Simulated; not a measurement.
# How long does CCSD(T) take for C2H8AlGa?

C2H8AlGa (SMILES [CH3][AlH2-][Ga+][CH3]) has 12 atoms, and is taken here as neutral and with spin multiplicity 1. A run at the CCSD(T)/def2-SVP level (118 basis functions) took 19 s, on 2 threads of an Intel Xeon Platinum 8375C (Ice Lake). Every run below took under a minute.

Neighbour distances include: Ga–Al 2.55 Å, Ga–C 2.01 Å, Al–C 1.97 Å, Al–H 1.59 to 1.67 Å. Single points, computed with an electronic-structure code. Each run used 2 threads of an Intel Xeon Platinum 8375C (Ice Lake).

| Method | Basis | Energy (hartree) | Correlation energy (hartree) | HOMO–LUMO gap (eV) | Dipole (D) | Wall time | Notes |
| --- | --- | --- | --- | --- | --- | --- | --- |
| PBE0 | def2-TZVPD (243 functions) | −2247.85973 | – | 4.50 | 2.36 | 15 s | also forces |
| MP2 | def2-TZVPP (264 functions) | −2246.24987 | −0.67241 | – | – | 12 s | 16 frozen orbitals |
| CCSD(T) | def2-SVP (118 functions) | −2245.79530 | −0.64057 | – | – | 19 s | 16 frozen orbitals |

No ratio to PBE0/def2-TZVPD is drawn for MP2/def2-TZVPP or CCSD(T)/def2-SVP, since the runs differ in settings.

Another geometry was used too. Neighbour distances include: Ga–Al 2.69 Å, Ga–C 2.12 Å, Al–C 2.00 Å, Al–H 1.57 Å. Single point, computed with an electronic-structure code. Settings: def2-SVP (118 functions); no search from other starts. r²SCAN-D4 took 1.7 s on 2 threads of an Intel Xeon Platinum 8375C (Ice Lake). Result: energy −2247.80932 hartree, HOMO–LUMO gap 3.46 eV.

The CCSD(T)/def2-SVP run was launched with `dft run input.yaml --threads 2 --pin off --max-ram 4350MiB --events-out events.jsonl --progress --plain --runs-dir runs`.

Each time is the wall time of a single run on a shared host, where other jobs can slow it. The program was a development build of December 2026, and later builds may differ in speed. Unless noted, its times include a search for a lower state from other starts. Results belong to these settings; their convergence is not shown here.
